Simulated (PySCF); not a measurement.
Timings for C11H20: OPBE and PBE0

C11H20 (SMILES C=CC(CC)CC(C=C)CC) has 31 atoms, and is taken here as neutral and with spin multiplicity 1. An NMR calculation at the PBE0/pcSseg-1 level (287 basis functions) took 93 s in PySCF, on 1 thread of an Arm Neoverse V1. Every run below took under five minutes.

Neighbour distances: C–C 1.32 to 1.54 Å, C–H 1.08 to 1.09 Å. NMR calculations, run with PySCF 2.14.0 (with in-house routines). Settings: density fitting. Each one ran with 1 thread of an Arm Neoverse V1.

Method  Basis                     Mean C shielding (ppm)  Mean H shielding (ppm)  HOMO–LUMO gap (eV)  Wall time
OPBE    6-31G* (194 functions)    132.8                   29.78                   5.67                72 s
PBE0    pcSseg-1 (287 functions)  115.6                   29.19                   7.66                93 s

No cost ratio is given, since the runs differ in settings.

Times are wall-clock times, each measured once on a shared host, where other jobs can slow it. The results hold for the settings shown, and need not be converged.
